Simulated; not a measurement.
How long does CCSD(T) take for C6H3FSn?

C6H3FSn (SMILES C#[C][Sn]([F])([C]#C)[C]#C) has 11 atoms, and is taken here as neutral and with spin multiplicity 1. A run at the CCSD(T)/def2-SVP level (139 basis functions) needed 48 s, on 4 threads of an Intel Xeon at 2.5 GHz. Every run below took under a minute.

Neighbour distances: Sn–F 1.91 Å, Sn–C 2.06 Å, C–C 1.20 Å, C–H 1.07 Å. Single points, computed with an electronic-structure code. Settings: core potential. Each one ran with 4 threads of an Intel Xeon at 2.5 GHz.

Method      Basis                       Energy (hartree)  Correlation energy (hartree)  HOMO–LUMO gap (eV)  Dipole (D)  Wall time  Notes
BLYP-D4     def2-TZVPP (309 functions)  −544.42650        –                             5.06                –           7.6 s
revPBE-D4   def2-TZVPP (309 functions)  −544.51115        –                             5.16                –           7.5 s
B97M-V      def2-TZVPP (309 functions)  −544.51237        –                             5.51                –           21 s
r²SCAN-D4   def2-TZVPP (309 functions)  −544.43625        –                             5.56                2.92        14 s       also forces
HSE06-D4    def2-TZVPP (309 functions)  −544.14176        –                             6.42                –           13 s
PBE0-D4     def2-TZVPP (309 functions)  −544.16085        –                             7.20                –           11 s
r²SCAN0-D4  def2-TZVPP (309 functions)  −544.36068        –                             7.48                –           15 s
PBE-QIDH    def2-TZVPP (309 functions)  −543.91142        –                             –                   –           25 s       11 frozen orbitals
MP2         def2-TZVPP (309 functions)  −543.17457        −1.45182                      –                   –           18 s       11 frozen orbitals
RPA@PBE     def2-TZVPP (309 functions)  −543.83300        −2.19746                      –                   –           20 s       11 frozen orbitals
CCSD(T)     def2-SVP (139 functions)    −542.41553        −1.10394                      –                   –           48 s       11 frozen orbitals

On like hardware and at like settings, PBE-QIDH/def2-TZVPP took about 3.3 times as long as BLYP-D4/def2-TZVPP, MP2/def2-TZVPP about 2.4 times and RPA@PBE/def2-TZVPP about 2.7 times. No ratio to BLYP-D4/def2-TZVPP is drawn for r²SCAN-D4/def2-TZVPP or CCSD(T)/def2-SVP, since the runs differ in settings.

The CCSD(T)/def2-SVP run was launched with:
    dft run in.yaml --threads 4 --pin off --events-out ev --progress --plain --max-ram 11315MiB

Each time is the wall time of a single run on a host shared with other jobs, which makes it rough. The program was a development build of December 2026, and later builds may differ in speed. Unless noted, its times include a search for a lower state from other starts. Results belong to these settings; their convergence is not shown here.
